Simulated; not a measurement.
# What r²SCAN and PBE0 cost for SiH2SOF

SiH2SOF (SMILES O[SiH](F)[S-]) has 6 atoms, and is taken here with a charge of −1 and with spin multiplicity 3, which need not be its ground state. A run at the PBE0/def2-TZVPD level (187 basis functions) took 33 s, on 2 threads of an Arm Neoverse V1.

Neighbour distances include: Si–S 2.03 Å, Si–F 1.67 Å, Si–O 1.70 Å, Si–H 1.50 Å. Single point, computed with an electronic-structure code. Settings: def2-TZVPD (187 functions); unrestricted. PBE0 took 33 s on 2 threads of an Arm Neoverse V1. Result: energy −863.68974 hartree.

Another geometry was used too. Neighbour distances include: Si–S 2.03 Å, Si–F 1.65 Å, Si–O 1.66 Å, Si–H 1.46 Å. Single point, run with an electronic-structure code. Settings: def2-SVPD (113 functions); unrestricted; no search from other starts. r²SCAN-D4 took 6.6 s on 2 threads of an Arm Neoverse V1. Result: energy −863.53173 hartree.

The PBE0/def2-TZVPD run was launched with `dft run input.yaml --threads 2 --pin off --max-ram 4350MiB --events-out events.jsonl --progress --plain --runs-dir runs`.

Each time is the wall time of a single run on a host shared with other jobs, which makes it rough. The program was a development build of December 2026, and later builds may differ in speed. Unless noted, its times include a search for a lower state from other starts. Results belong to these settings; their convergence is not shown here.
